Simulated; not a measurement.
# Timings for In2P: PBE, PBE0 and more

In2P has 3 atoms, and is taken here with a charge of −1 and with spin multiplicity 1. A run at the PBE0-D4/def2-TZVPD level (155 basis functions) took 1.7 s, on 4 threads of an Arm Neoverse V1, building on an earlier run. Every run below took under ten seconds.

Neighbour distances: In–P 2.57 Å. Single points, run with an electronic-structure code. Settings: def2-TZVPD (155 functions); no search from other starts; core potential; started from an earlier run. Each run used 4 threads of an Arm Neoverse V1.

| Method | Energy (hartree) | HOMO–LUMO gap (eV) | Wall time |
| --- | --- | --- | --- |
| PBE-D4 | −721.59999 | 1.87 | 1.1 s |
| r²SCAN-D4 | −721.85079 | 2.13 | 2.7 s |
| PBE0-D4 | −721.60996 | 3.09 | 1.7 s |

No ratio to PBE-D4 is drawn for r²SCAN-D4 or PBE0-D4, because of a start from an earlier run.

The PBE0-D4 run was launched with `dft run in.yaml --threads 4 --pin off --events-out ev --progress --plain --max-ram 3916MiB`.

Times are wall-clock times, each measured once on a host shared with other jobs, which makes it rough. The program was a development build of December 2026, and later builds may differ in speed. The results hold for the settings shown, and need not be converged.
